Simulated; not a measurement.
# AlHO at 16 levels of theory: results, times and hardware

AlHO has 3 atoms, and is taken here with a charge of +1 and with spin multiplicity 2. A run at the CCSD(T)/def2-QZVPP level (157 basis functions) needed 13 s, on one NVIDIA H100 GPU and 2 threads of an AMD EPYC 7R13 (Zen 3). Every run below took under five minutes.

Neighbour distances: Al–O 1.67 Å, O–H 0.95 Å. Single points, computed with an electronic-structure code.

| Method | Basis | Energy (hartree) | Correlation energy (hartree) | Wall time | Hardware | Notes |
| --- | --- | --- | --- | --- | --- | --- |
| PBE | 6-31G (24 functions) | −317.69646 | – | 1.3 s | 1 thread, AMD EPYC 7R43 (Zen 3) | unrestricted |
| revPBE | 6-31G (24 functions) | −317.83893 | – | 1.2 s | 1 thread, AMD EPYC 7R43 (Zen 3) | unrestricted |
| r²SCAN | 6-31G (24 functions) | −317.85297 | – | 1.7 s | 1 thread, AMD EPYC 7R43 (Zen 3) | unrestricted; also forces |
| HF | 6-31G (24 functions) | −317.06699 | – | 0.24 s | 1 thread, AMD EPYC 7R43 (Zen 3) | unrestricted |
| B3LYP | 6-31G (24 functions) | −317.93255 | – | 0.88 s | 1 thread, AMD EPYC 7R43 (Zen 3) | unrestricted |
| PBE0 | 6-31G (24 functions) | −317.71764 | – | 0.82 s | 1 thread, AMD EPYC 7R43 (Zen 3) | unrestricted; also forces |
| ωB97M-V | 6-31G (24 functions) | −317.87737 | – | 5.5 s | 1 thread, AMD EPYC 7R43 (Zen 3) | unrestricted; also forces |
| PBE-QIDH | 6-31G (24 functions) | −317.57358 | – | 1.0 s | 1 thread, AMD EPYC 7R43 (Zen 3) | 6 frozen orbitals; unrestricted |
| MP2 | 6-31G (24 functions) | −317.20737 | −0.14038 | 0.36 s | 1 thread, AMD EPYC 7R43 (Zen 3) | 6 frozen orbitals; unrestricted |
| RPA@PBE | 6-31G (24 functions) | −317.27106 | −0.22379 | 1.9 s | 1 thread, AMD EPYC 7R43 (Zen 3) | 6 frozen orbitals; unrestricted |
| FIC-NEVPT4(SD)(3,6) | cc-pVDZ (37 functions) | −317.33284 | – | 2.7 s | 1 thread, AMD EPYC 7R43 (Zen 3) | frozen core; restricted open-shell |
| CCSD(T) | 6-31G (24 functions) | −317.21383 | −0.14683 | 1.4 s | 1 thread, AMD EPYC 7R43 (Zen 3) | 6 frozen orbitals; unrestricted; also forces |
| CCSD(T) | def2-QZVPP (157 functions) | −317.47473 | −0.30639 | 13 s | 1 × NVIDIA H100 + 2 threads, AMD EPYC 7R13 (Zen 3) | 6 frozen orbitals; unrestricted |
| BCCD(T) | 6-31G (24 functions) | −317.21394 | −0.14695 | 1.3 s | 1 thread, AMD EPYC 7R43 (Zen 3) | 6 frozen orbitals; unrestricted |
| CCSDT(Q) | 6-31G (24 functions) | −317.21493 | −0.14793 | 4.5 s | 1 thread, AMD EPYC 7R43 (Zen 3) | 6 frozen orbitals; unrestricted |
| CCSDTQ | 6-31G (24 functions) | −317.21476 | −0.14776 | 45 s | 1 thread, AMD EPYC 7R43 (Zen 3) | 6 frozen orbitals; unrestricted |
| full CI | 6-31G (24 functions) | −317.21470 | – | 89 s | 1 thread, AMD EPYC 7R43 (Zen 3) | 6 frozen orbitals; restricted open-shell |

No ratio to PBE/6-31G is drawn for the higher levels, because of different hardware or settings or searches for a lower state. CCSDTQ/6-31G lies 0.93 millihartree below CCSD(T)/6-31G.

The CCSD(T)/def2-QZVPP run was launched with `dft run in.yaml --threads 2 --pin off --events-out ev --progress --plain --max-ram 15360MiB --backend cuda --devices 0, --max-vram 18GiB`.

Times are wall-clock times, each measured once on a host shared with other jobs, which makes it rough. Other jobs may have used the GPU too. The times of the program are those of a development build of December 2026. Unless noted, its times include a search for a lower state from other starts. Results belong to these settings; their convergence is not shown here.
